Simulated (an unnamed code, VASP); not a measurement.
# How long does r²SCAN take for BaPtH6?

The system is a crystal of composition BaPtH6. A relaxation of cell and atoms at the r²SCAN+rVV10 level (8 atoms, 8×8×4 k mesh) finished in 95 s in the unnamed code, on 4 threads of an Intel Xeon at 2.5 GHz (Skylake/Cascade Lake).

Starting cell: 8 atoms, space group P4/mmm, edges of 3.348, 3.348 and 6.948 Å, angles of 90°, 9.74 Å³ per atom. Relaxation of cell and atoms, run with the unnamed code. Settings: plane waves to 500 eV with PAW; an 8×8×4 k mesh; no spin polarisation. r²SCAN+rVV10 took 95 s on 4 threads of an Intel Xeon at 2.5 GHz (Skylake/Cascade Lake). Result: relaxed volume 9.92 Å³/atom, no gap.

The cell is the same as at the start above. Single point with forces, stress and fields on a grid, computed with VASP 6.6.1. Settings: plane waves to 500 eV with PAW (Ba_sv, H, Pt); a 6×6×4 k mesh; no spin polarisation; PBEsol. Result: no gap, pressure 1.0 GPa, largest force 0.011 eV/Å.

The r²SCAN+rVV10 run was launched with `dft run input.yaml --threads 4 --pin off --max-ram 4608MiB --backend cpu --events-out ev --progress --plain --runs-dir out`.

Each time is the wall time of a single run on a shared host, where other jobs can slow it. The unnamed code was a development build of December 2026, and later builds may differ in speed. The results hold for the settings shown, and need not be converged.
